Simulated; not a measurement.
# Co3NiSi8 at 2 levels of theory: results, times and hardware

The system is a crystal of composition Co3NiSi8. A run at the r²SCAN level (12 atoms, 8×8×8 k mesh) finished in 47 s, on 4 threads of an Arm Neoverse V1.

Cell: 12 atoms, space group Pm-3m, edges of 5.371 Å, angles of 90°, 12.91 Å³ per atom. Single points with forces and stress, run with an electronic-structure code. Settings: no spin polarisation. Hardware for each run: 4 threads of an Arm Neoverse V1.
- PBE (plane waves to 420 eV with PAW; 4×4×4 mesh): 2.2 s; no gap, pressure 0.1 GPa, largest force 0.029 eV/Å
- r²SCAN (plane waves to 500 eV with PAW; 8×8×8 mesh; also bands on a path, DOS, populations and fields on a grid): 47 s; no gap, pressure −4.8 GPa, largest force 0.020 eV/Å

No cost ratio is given, since the runs differ in settings.

The r²SCAN run was launched with `dft run input.yaml --threads 4 --pin off --max-ram 8192MiB --backend cpu --events-out ev --progress --plain --runs-dir out`.

Each time is the wall time of a single run on a host shared with other jobs, which makes it rough. The program was a development build of December 2026, and later builds may differ in speed. The results hold for the settings shown, and need not be converged.
